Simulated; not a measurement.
# BSiH2F: results and run times by method

BSiH2F (SMILES FB[SiH]) has 5 atoms, and is taken here as neutral and with spin multiplicity 3, which need not be its ground state. A run at the PBE0/def2-TZVPD level (138 basis functions) finished in 5.4 s, on 1 thread of an Intel Xeon Platinum 8259CL (Cascade Lake). Every run below took under ten seconds.

Neighbour distances: B–Si 1.89 Å, B–F 1.35 Å, Si–H 1.47 Å, B–H 1.18 Å. Single points, computed with an electronic-structure code. Settings: unrestricted. Each one ran with 1 thread of an Intel Xeon Platinum 8259CL (Cascade Lake).
- r²SCAN-D4 (def2-SVP, 56 functions; no search from other starts): 2.2 s; energy −415.05606 hartree
- HF (STO-3G, 21 functions): 0.18 s; energy −409.11955 hartree

No ratio is drawn from the two times, since the runs differ in settings.

Another geometry was used too. Neighbour distances: B–Si 2.04 Å, B–F 1.33 Å, Si–H 1.53 Å, B–H 1.21 Å. Single point, computed with an electronic-structure code. Settings: def2-TZVPD (138 functions); unrestricted. PBE0 took 5.4 s on 1 thread of an Intel Xeon Platinum 8259CL (Cascade Lake). Result: energy −415.11463 hartree.

The PBE0/def2-TZVPD run was launched with `dft run input.yaml --threads 1 --pin off --max-ram 2610MiB --events-out events.jsonl --progress --plain --runs-dir runs`.

Times are wall-clock times, each measured once on a host shared with other jobs, which makes it rough. The program was a development build of December 2026, and later builds may differ in speed. Unless noted, its times include a search for a lower state from other starts. Results belong to these settings; their convergence is not shown here.
